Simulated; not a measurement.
# C3H3Ga at 6 levels of theory: results, times and hardware

C3H3Ga (SMILES [CH3][Ga]1[C]#[C]1) has 7 atoms, and is taken here as neutral and with spin multiplicity 1. A run at the CCSD(T)/def2-TZVPP level (183 basis functions) finished in 67 s, on 2 threads of an Intel Xeon Platinum 8259CL (Cascade Lake). Every run below took under five minutes.

Neighbour distances: Ga–C 1.92 to 1.93 Å, C–C 1.27 Å, C–H 1.09 Å. Single points, computed with an electronic-structure code. Settings: def2-TZVPP (183 functions). Each one ran with 2 threads of an Intel Xeon Platinum 8259CL (Cascade Lake).
- PBE-D4: 3.0 s; energy −2040.43929 hartree
- r²SCAN-D4: 5.0 s; energy −2040.80023 hartree
- B3LYP-D4: 3.9 s; energy −2040.94331 hartree
- PBE0-D4: 4.3 s; energy −2040.48510 hartree, HOMO–LUMO gap 5.09 eV
- ωB97M-V: 12 s; energy −2040.73488 hartree
- CCSD(T) (12 frozen orbitals): 67 s; energy −2039.23938 hartree, correlation energy −0.72946 hartree

With matching settings and hardware, r²SCAN-D4 took about 1.7 times as long as PBE-D4, ωB97M-V about 4.0 times and CCSD(T) about 22 times.

The CCSD(T) run was launched with `dft run in.yaml --threads 2 --pin off --events-out ev --progress --plain --max-ram 4352MiB`.

Each time is the wall time of a single run on a shared host, where other jobs can slow it. The times of the program are those of a development build of December 2026. Unless noted, its times include a search for a lower state from other starts. The results hold for the settings shown, and need not be converged.
